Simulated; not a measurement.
Ga95SiN96: results and run times by method

The system is a supercell of composition Ga95SiN96 with a charge of +2 per cell. A run at the r²SCAN level (192 atoms, 1×1×1 shifted k mesh) took 25 s, on one NVIDIA GB200 GPU and 8 threads of an Arm Neoverse V2. Every run below took under a minute.

Cell: 192 atoms, edges of 12.731, 16.538 and 10.371 Å, angles of 90°, 11.37 Å³ per atom. Single point with forces, populations and analysis of states, computed with an electronic-structure code. Settings: plane waves to 500 eV with PAW; a 1×1×1 shifted k mesh; spin-polarised; symmetry off. r²SCAN took 25 s on one NVIDIA GB200 GPU and 8 threads of an Arm Neoverse V2. Result: gap 0.03 eV, largest force 0.124 eV/Å, net moment 0.69 μB.

Starting cell: 192 atoms, edges of 12.731, 16.538 and 10.371 Å, angles of 90°, 11.37 Å³ per atom. Its atoms' positions may differ from those above. Relaxation of the atoms, run with an electronic-structure code. Further output: populations. Settings: plane waves to 420 eV with PAW; a 1×1×1 shifted k mesh; spin-polarised; symmetry off. PBEsol took 19 s on one NVIDIA GB200 GPU and 8 threads of an Arm Neoverse V2. Result: no gap.

The r²SCAN run was launched with:
    dft run in.yaml --threads 8 --pin off --max-ram 118750MiB --runs-dir r --events-out ev --progress --plain --backend cuda --devices 0, --max-vram 170GiB

Each time is the wall time of a single run on a host shared with other jobs, which makes it rough. Other jobs may have used the GPU too. The program was a development build of December 2026, and later builds may differ in speed. With spin, its times can include a search for a lower state. Gaps lie between the cell's highest filled and lowest empty level on the k mesh. The 1×1×1 mesh is coarse, and a denser one would cost more. Some runs may not have reached the lowest state. Results belong to these settings; their convergence is not shown here.
